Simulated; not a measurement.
# What PBE and HSE06 cost for K3As

The system is a crystal of composition K3As. A run at the HSE06 level (8 atoms, 6×6×2 k mesh) finished in 68 s, on one NVIDIA H100 GPU and 2 threads of an AMD EPYC 7R13 (Zen 3). Every run below took under five minutes.

Cell: 8 atoms, space group P6_3/mmc, edges of 5.790, 5.790 and 10.248 Å, angles of 90°, 90° and 120°, 37.19 Å³ per atom. Single points with forces, stress and bands on a path, run with an electronic-structure code. Settings: no spin polarisation.

| Method | Basis | k mesh | Gap (eV) | Pressure (GPa) | Largest force (eV/Å) | Wall time | Hardware |
| --- | --- | --- | --- | --- | --- | --- | --- |
| PBE | PAW, 420 eV | 6×6×4 | 0.17 | 0.5 | 0.040 | 15 s | 2 threads, AMD EPYC 7R13 (Zen 3) |
| r²SCAN | PAW, 500 eV | 6×6×4 | 0.52 | 0.0 | 0.000 | 16 s | 2 threads, AMD EPYC 7R13 (Zen 3) |
| HSE06 | PAW, 420 eV | 6×6×2 | 0.69 | 0.2 | 0.019 | 68 s | 1 × NVIDIA H100 + 2 threads, AMD EPYC 7R13 (Zen 3) |
| PBE0 | PAW, 420 eV | 6×6×2 | 1.27 | 0.1 | 0.017 | 69 s | 1 × NVIDIA H100 + 2 threads, AMD EPYC 7R13 (Zen 3) |

No ratio to PBE is drawn for r²SCAN, HSE06 or PBE0, since the runs differ in hardware or settings.

Starting cell: 8 atoms, space group P6_3/mmc, edges of 5.864, 5.864 and 10.381 Å, angles of 90°, 90° and 120°, 38.64 Å³ per atom. Relaxations of cell and atoms, run with an electronic-structure code. Settings: a 6×6×2 k mesh; no spin polarisation. Each one ran with 2 threads of an AMD EPYC 7R13 (Zen 3).

| Method | Basis | Relaxed volume (Å³/atom) | Gap (eV) | Wall time |
| --- | --- | --- | --- | --- |
| LDA | PAW, 420 eV | 33.98 | 0.13 | 20 s |
| r²SCAN | PAW, 500 eV | 37.19 | 0.52 | 42 s |

No cost ratio is given, since the runs differ in settings.

The r²SCAN (relaxation) run was launched with `dft run input.yaml --threads 2 --pin off --max-ram 20275MiB --backend cpu --events-out ev --progress --plain --runs-dir out`.

Times are wall-clock times, each measured once on a host shared with other jobs, which makes it rough. Other jobs may have used the GPU too. The times of the program are those of a development build of December 2026. Gaps are read on the k mesh, which can miss the band edges. The results hold for the settings shown, and need not be converged.
